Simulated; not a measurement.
# GaBNH7O at 2 levels of theory: results, times and hardware

GaBNH7O has 11 atoms, and is taken here as neutral and with spin multiplicity 1. A run at the r²SCAN-D4/def2-SVP level (109 basis functions) took 1.5 s, on 2 threads of an Intel Xeon at 2.7 GHz. Every run below took under ten seconds.

Neighbour distances include: Ga–O 2.02 Å, Ga–N 2.30 Å, B–O 1.57 Å, B–N 1.57 Å. No bond of normal length joins GaBNH5O, H and H, which come within 0.80 Å. Single points, computed with an electronic-structure code. Each run used 2 threads of an Intel Xeon at 2.7 GHz.
- r²SCAN-D4 (def2-SVP, 109 functions; no search from other starts): 1.5 s; energy −2083.47240 hartree
- HF (STO-3G, 40 functions): 1.0 s; energy −2056.91131 hartree

No ratio is drawn from the two times, since the runs differ in settings.

The r²SCAN-D4/def2-SVP run was launched with `dft run input.yaml --threads 2 --pin off --max-ram 4350MiB --events-out events.jsonl --progress --plain --runs-dir runs`.

Each time is the wall time of a single run on a host shared with other jobs, which makes it rough. The program was a development build of December 2026, and later builds may differ in speed. Unless noted, its times include a search for a lower state from other starts. Results belong to these settings; their convergence is not shown here.
